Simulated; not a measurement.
ZnSiPH2: results and run times by method

ZnSiPH2 has 5 atoms, and is taken here with a charge of +1 and with spin multiplicity 1. A run at the r²SCAN-D4/def2-SVP level (77 basis functions) finished in 4.5 s, on 1 thread of an AMD EPYC (Zen 3). Every run below took under ten seconds.

Neighbour distances: Zn–P 2.72 Å, Si–P 2.11 Å, P–H 1.42 Å, Si–H 1.47 Å. Single points, run with an electronic-structure code. Hardware for each run: 1 thread of an AMD EPYC (Zen 3).

Method     Basis                    Energy (hartree)  Wall time  Notes
r²SCAN-D4  def2-SVP (77 functions)  −2410.54695       4.5 s      no search from other starts
HF         STO-3G (38 functions)    −2380.59604       3.6 s

No ratio is drawn from the two times, since the runs differ in settings.

The r²SCAN-D4/def2-SVP run was launched with:
    dft run input.yaml --threads 1 --pin off --max-ram 2610MiB --events-out events.jsonl --progress --plain --runs-dir runs

Each time is the wall time of a single run on a shared host, where other jobs can slow it. The program was a development build of December 2026, and later builds may differ in speed. Unless noted, its times include a search for a lower state from other starts. The results hold for the settings shown, and need not be converged.
